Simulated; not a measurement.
# CH2BClF at 6 levels of theory: results, times and hardware

CH2BClF (SMILES FB[CH-]Cl) has 6 atoms, and is taken here with a charge of −1 and with spin multiplicity 1. A run at the CCSD(T)/def2-TZVPPD level (199 basis functions) needed 60 s, on 2 threads of an Intel Xeon Platinum 8259CL (Cascade Lake). Every run below took under five minutes.

Neighbour distances include: C–Cl 1.78 Å, B–F 1.40 Å, B–C 1.45 Å, C–H 1.08 Å. Single points, computed with an electronic-structure code. Settings: def2-TZVPPD (199 functions). Hardware for each run: 2 threads of an Intel Xeon Platinum 8259CL (Cascade Lake).

| Method | Energy (hartree) | Correlation energy (hartree) | HOMO–LUMO gap (eV) | Wall time | Notes |
| --- | --- | --- | --- | --- | --- |
| PBE-D4 | −623.98683 | – | – | 3.4 s |  |
| r²SCAN-D4 | −624.24508 | – | – | 4.4 s |  |
| B3LYP-D4 | −624.39071 | – | – | 3.6 s |  |
| PBE0-D4 | −624.02958 | – | 3.88 | 3.3 s |  |
| ωB97M-V | −624.28213 | – | – | 9.0 s |  |
| CCSD(T) | −623.56721 | −0.78604 | – | 60 s | 8 frozen orbitals |

At the same numerical settings on the same kind of machine, r²SCAN-D4 took about 1.3 times as long as PBE-D4, ωB97M-V about 2.6 times and CCSD(T) about 17 times.

The CCSD(T) run was launched with `dft run in.yaml --threads 2 --pin off --events-out ev --progress --plain --max-ram 4352MiB`.

Each time is the wall time of a single run on a host shared with other jobs, which makes it rough. The times of the program are those of a development build of December 2026. Unless noted, its times include a search for a lower state from other starts. Results belong to these settings; their convergence is not shown here.
